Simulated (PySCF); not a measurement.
# C3H4ClO2: results and run times by method

C3H4ClO2 (SMILES COC(Cl)=C[O-]) has 10 atoms, and is taken here with a charge of −1 and with spin multiplicity 1. An NMR calculation at the PBE0/ANO-RCC-VDZP level (108 basis functions) needed 13 s in PySCF, on 1 thread of an Arm Neoverse V1.

Neighbour distances: C–Cl 1.78 Å, C–O 1.25 to 1.41 Å, C–C 1.36 Å, C–H 1.09 to 1.13 Å. NMR calculations, run with PySCF 2.14.0 (with in-house routines). Settings: density fitting. Each one ran with 1 thread of an Arm Neoverse V1.
- BP86 (IGLO-III, 259 functions; also field gradients and a triplet excitation): 40 s; mean C shielding 65.2 ppm, mean H shielding 26.81 ppm, HOMO–LUMO gap 2.88 eV
- KT2 (STO-3G, 38 functions; continuum solvent, chloroform): 2.5 s; mean C shielding 147.8 ppm, mean H shielding 30.35 ppm, HOMO–LUMO gap 4.56 eV
- PBE0 (ANO-RCC-VDZP, 108 functions): 13 s; mean C shielding 79.4 ppm, mean H shielding 27.19 ppm, HOMO–LUMO gap 3.78 eV

No ratio to BP86/IGLO-III is drawn for PBE0/ANO-RCC-VDZP, since the runs differ in settings.

Times are wall-clock times, each measured once on a shared host, where other jobs can slow it. The results hold for the settings shown, and need not be converged.
